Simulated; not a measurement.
# Timings for CH4NSi: PBE, CCSD(T) and more

CH4NSi has 7 atoms, and is taken here as neutral and with spin multiplicity 2. A run at the CCSD(T)/def2-TZVPP level (160 basis functions) finished in 54 s, on 2 threads of an AMD EPYC 7B13 (Zen 3). Every run below took under a minute.

Neighbour distances: Si–N 1.64 Å, Si–C 1.86 Å, Si–H 1.49 Å, C–H 1.09 Å. Single points, run with an electronic-structure code. Settings: def2-TZVPP (160 functions); unrestricted. Each run used 2 threads of an AMD EPYC 7B13 (Zen 3).

| Method | Energy (hartree) | Correlation energy (hartree) | Wall time | Notes |
| --- | --- | --- | --- | --- |
| PBE-D4 | −384.43839 | – | 3.6 s |  |
| r²SCAN-D4 | −384.62636 | – | 6.0 s |  |
| B3LYP-D4 | −384.73900 | – | 3.5 s |  |
| PBE0-D4 | −384.46993 | – | 3.6 s |  |
| ωB97M-V | −384.63838 | – | 12 s |  |
| CCSD(T) | −384.06186 | −0.51138 | 54 s | 7 frozen orbitals |

No ratio to PBE-D4 is drawn for the higher levels, because of different settings or searches for a lower state. ⟨S²⟩ of the unrestricted determinant reaches 1.09, against 0.75 for a pure spin state. The T1 diagnostic reaches 0.047, so coupled cluster is less dependable here than usual.

The CCSD(T) run was launched with `dft run in.yaml --threads 2 --pin off --events-out ev --progress --plain --max-ram 4352MiB`.

Times are wall-clock times, each measured once on a shared host, where other jobs can slow it. The program was a development build of December 2026, and later builds may differ in speed. Unless noted, its times include a search for a lower state from other starts. The results hold for the settings shown, and need not be converged.
